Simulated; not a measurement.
# The cost of calculations on CH5FGaN

CH5FGaN has 9 atoms, and is taken here as neutral and with spin multiplicity 1. A run at the CCSD(T)/def2-TZVPP level (211 basis functions) finished in 12 s, on 8 threads of an Intel Xeon 6975P-C (Granite Rapids). Every run below took under a minute.

Neighbour distances include: Ga–F 1.77 Å, Ga–N 1.80 Å, Ga–C 1.94 Å, N–H 1.00 to 1.01 Å. The geometry need not be a minimum. Single points, computed with an electronic-structure code. Each one ran with 8 threads of an Intel Xeon 6975P-C (Granite Rapids).

| Method | Basis | Energy (hartree) | Correlation energy (hartree) | HOMO–LUMO gap (eV) | Wall time | Notes |
| --- | --- | --- | --- | --- | --- | --- |
| LDA | def2-TZVPP (211 functions) | −2116.22439 | – | – | 0.40 s |  |
| PBE-D4 | def2-TZVPP (211 functions) | −2120.22036 | – | – | 0.55 s |  |
| B97M-V | def2-TZVPP (211 functions) | −2120.31144 | – | – | 1.5 s |  |
| r²SCAN-D4 | def2-TZVPP (211 functions) | −2120.62329 | – | – | 0.90 s |  |
| B3LYP-D4 | def2-TZVPP (211 functions) | −2120.79376 | – | – | 0.65 s |  |
| PBE0-D4 | def2-TZVPP (211 functions) | −2120.26927 | – | 7.52 | 0.70 s |  |
| ωB97M-V | def2-TZVPP (211 functions) | −2120.55208 | – | – | 1.6 s |  |
| PBE-QIDH | def2-TZVPP (211 functions) | −2119.90803 | – | – | 1.2 s | 12 frozen orbitals |
| MP2 | def2-QZVPP (410 functions) | −2119.30511 | −1.17459 | – | 4.5 s | 12 frozen orbitals |
| RPA@PBE | def2-TZVPP (211 functions) | −2119.37924 | −1.36205 | – | 1.5 s | 12 frozen orbitals |
| CCSD(T) | def2-TZVPP (211 functions) | −2119.00190 | −0.92161 | – | 12 s | 12 frozen orbitals |

With matching settings and hardware, PBE-QIDH/def2-TZVPP took about 0.83 times as long as B97M-V/def2-TZVPP, RPA@PBE/def2-TZVPP about as long and CCSD(T)/def2-TZVPP about 8.0 times. A ratio under one can come from fewer iterations or a quieter host. No ratio to B97M-V/def2-TZVPP is drawn for B3LYP-D4/def2-TZVPP, PBE0-D4/def2-TZVPP or MP2/def2-QZVPP, because of different settings or a very short run.

The CCSD(T)/def2-TZVPP run was launched with `dft run in.yaml --threads 8 --pin off --events-out ev --progress --plain --max-ram 19148MiB`.

Times are wall-clock times, each measured once on a shared host, where other jobs can slow it. The program was a development build of December 2026, and later builds may differ in speed. Unless noted, its times include a search for a lower state from other starts. The results hold for the settings shown, and need not be converged.
